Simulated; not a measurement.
# CH3FSZn at 2 levels of theory: results, times and hardware

CH3FSZn (SMILES [F][Zn][CH2]S) has 7 atoms, and is taken here as neutral and with spin multiplicity 1. A run at the r²SCAN-D4/def2-SVP level (92 basis functions) finished in 3.9 s, on 2 threads of an AMD EPYC (Zen 3). Every run below took under ten seconds.

Neighbour distances include: Zn–F 1.74 Å, Zn–C 2.05 Å, C–S 1.79 Å, S–H 1.33 Å. Single points, computed with an electronic-structure code. Hardware for each run: 2 threads of an AMD EPYC (Zen 3).
- r²SCAN-D4 (def2-SVP, 92 functions; no search from other starts): 3.9 s; energy −2316.73503 hartree
- HF (STO-3G, 40 functions): 2.9 s; energy −2287.64786 hartree

No cost ratio is given, since the runs differ in settings.

The r²SCAN-D4/def2-SVP run was launched with `dft run input.yaml --threads 2 --pin off --max-ram 4350MiB --events-out events.jsonl --progress --plain --runs-dir runs`.

Times are wall-clock times, each measured once on a shared host, where other jobs can slow it. The times of the program are those of a development build of December 2026. Unless noted, its times include a search for a lower state from other starts. The results hold for the settings shown, and need not be converged.
